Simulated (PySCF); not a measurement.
# C4H2ClO4: results and run times by method

C4H2ClO4 (SMILES O=C1OC([O-])=C(Cl)C1O) has 11 atoms, and is taken here with a charge of −1 and with spin multiplicity 1. An NMR calculation at the PBE0/pcSseg-1 level (170 basis functions) took 18 s in PySCF, on 1 thread of an Arm Neoverse V2. Every run below took under a minute.

Neighbour distances include: C–Cl 1.74 Å, C–O 1.20 to 1.48 Å, C–C 1.39 to 1.54 Å, O–H 0.97 Å. NMR calculation, run with PySCF 2.14.0 (with in-house routines). Settings: pcSseg-1 (170 functions); density fitting. PBE0 took 18 s on 1 thread of an Arm Neoverse V2. Result: mean C shielding 63.3 ppm, mean H shielding 29.65 ppm, HOMO–LUMO gap 5.13 eV.

The geometry is the same as above. Single point, computed with PySCF 2.14.0 (with in-house routines). Settings: ma-def2-SVP (176 functions); density fitting. ωB97X-D3(BJ) took 11 s on 1 thread of an Arm Neoverse V2. Result: energy −914.45342 hartree, HOMO–LUMO gap 8.86 eV.

Each time is the wall time of a single run on a host shared with other jobs, which makes it rough. The results hold for the settings shown, and need not be converged.
